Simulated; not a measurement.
# Timings for CH5FSSi2: PBE, CCSD(T) and more

CH5FSSi2 (SMILES C[Si]1(F)[SiH2]S1) has 10 atoms, and is taken here as neutral and with spin multiplicity 1. A run at the CCSD(T)/def2-TZVPP level (258 basis functions) needed 81 s, on 4 threads of an Intel Xeon Platinum 8488C (Sapphire Rapids).

Neighbour distances include: Si–S 2.12 to 2.18 Å, Si–Si 2.24 Å, Si–F 1.60 Å, Si–C 1.85 Å. Single points, computed with an electronic-structure code. Each one ran with 4 threads of an Intel Xeon Platinum 8488C (Sapphire Rapids).

| Method | Basis | Energy (hartree) | Correlation energy (hartree) | HOMO–LUMO gap (eV) | Dipole (D) | Wall time | Notes |
| --- | --- | --- | --- | --- | --- | --- | --- |
| PBE-D4 | def2-TZVPP (258 functions) | −1117.72815 | – | 4.85 | 2.07 | 2.3 s | also forces |
| r²SCAN-D4 | def2-TZVPP (258 functions) | −1118.20111 | – | 5.39 | 2.15 | 3.3 s | also forces |
| B3LYP-D4 | def2-TZVPP (258 functions) | −1118.41321 | – | 6.33 | 2.19 | 4.0 s | also forces |
| PBE0-D4 | def2-TZVPP (258 functions) | −1117.82326 | – | 6.74 | – | 2.5 s |  |
| ωB97X-V | def2-TZVPP (258 functions) | −1118.14184 | – | 10.95 | – | 7.0 s |  |
| B2PLYP | def2-TZVPP (258 functions) | −1117.87893 | – | – | – | 4.5 s | 17 frozen orbitals |
| MP2 | def2-QZVPP (474 functions) | −1116.75462 | −0.90215 | – | – | 16 s | 17 frozen orbitals |
| CCSD(T) | def2-TZVPP (258 functions) | −1116.73322 | −0.91626 | – | – | 81 s | 17 frozen orbitals |

At the same numerical settings on the same kind of machine, r²SCAN-D4/def2-TZVPP took about 1.4 times as long as PBE-D4/def2-TZVPP, and B3LYP-D4/def2-TZVPP about 1.7 times. No ratio to PBE-D4/def2-TZVPP is drawn for the other higher levels, since the runs differ in settings.

The CCSD(T)/def2-TZVPP run was launched with `dft run in.yaml --threads 4 --pin off --events-out ev --progress --plain --max-ram 10444MiB`.

Each time is the wall time of a single run on a shared host, where other jobs can slow it. The program was a development build of December 2026, and later builds may differ in speed. Unless noted, its times include a search for a lower state from other starts. Results belong to these settings; their convergence is not shown here.
